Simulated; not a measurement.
# The cost of calculations on GaGeHSF

GaGeHSF (SMILES [F][Ga+][Ge]#[SH]) has 5 atoms, and is taken here with a charge of +1 and with spin multiplicity 1. A run at the r²SCAN-D4/def2-SVP level (101 basis functions) needed 3.0 s, on 1 thread of an Intel Xeon Platinum 8259CL (Cascade Lake). Every run below took under ten seconds.

Neighbour distances: Ga–Ge 2.91 Å, Ge–S 2.16 Å, Ga–F 1.74 Å, S–H 1.35 Å. Single points, run with an electronic-structure code. Hardware for each run: 1 thread of an Intel Xeon Platinum 8259CL (Cascade Lake).

| Method | Basis | Energy (hartree) | HOMO–LUMO gap (eV) | Wall time | Notes |
| --- | --- | --- | --- | --- | --- |
| r²SCAN-D4 | def2-SVP (101 functions) | −4499.49671 | 3.23 | 3.0 s | no search from other starts |
| HF | STO-3G (51 functions) | −4444.25323 | – | 1.3 s |  |

No cost ratio is given, since the runs differ in settings.

The r²SCAN-D4/def2-SVP run was launched with `dft run input.yaml --threads 1 --pin off --max-ram 2610MiB --events-out events.jsonl --progress --plain --runs-dir runs`.

Each time is the wall time of a single run on a host shared with other jobs, which makes it rough. The program was a development build of December 2026, and later builds may differ in speed. Unless noted, its times include a search for a lower state from other starts. The results hold for the settings shown, and need not be converged.
